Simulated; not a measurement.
The cost of calculations on CH2AlF2Li

CH2AlF2Li has 7 atoms, and is taken here as neutral and with spin multiplicity 1. A run at the CCSD(T)/def2-TZVP level (156 basis functions) needed 24 s, on 2 threads of an Arm Neoverse V2. Every run below took under a minute.

Neighbour distances include: Al–F 1.66 to 1.76 Å, Al–C 1.86 Å, Li–Al 2.49 Å, Li–F 1.84 Å. Single points, computed with an electronic-structure code. Each one ran with 2 threads of an Arm Neoverse V2.

Method   Basis                       Energy (hartree)  Correlation energy (hartree)  HOMO–LUMO gap (eV)  Dipole (D)  Wall time  Notes
PBE0     def2-TZVPD (195 functions)  −488.84701        –                             4.50                4.45        4.2 s      also forces
CCSD(T)  def2-TZVP (156 functions)   −488.37891        −0.83569                      –                   –           24 s       8 frozen orbitals

No ratio is drawn from the two times, since the runs differ in settings.

Another geometry was used too. Neighbour distances include: Al–F 1.66 to 1.75 Å, Al–C 1.94 Å, Li–Al 2.60 Å, Li–F 1.96 Å. Single point, computed with an electronic-structure code. Settings: def2-SVP (79 functions); no search from other starts. r²SCAN-D4 took 1.1 s on 2 threads of an Arm Neoverse V2. Result: energy −488.69162 hartree.

The CCSD(T)/def2-TZVP run was launched with:
    dft run input.yaml --threads 2 --pin off --max-ram 4350MiB --events-out events.jsonl --progress --plain --runs-dir runs

Each time is the wall time of a single run on a shared host, where other jobs can slow it. The program was a development build of December 2026, and later builds may differ in speed. Unless noted, its times include a search for a lower state from other starts. The results hold for the settings shown, and need not be converged.
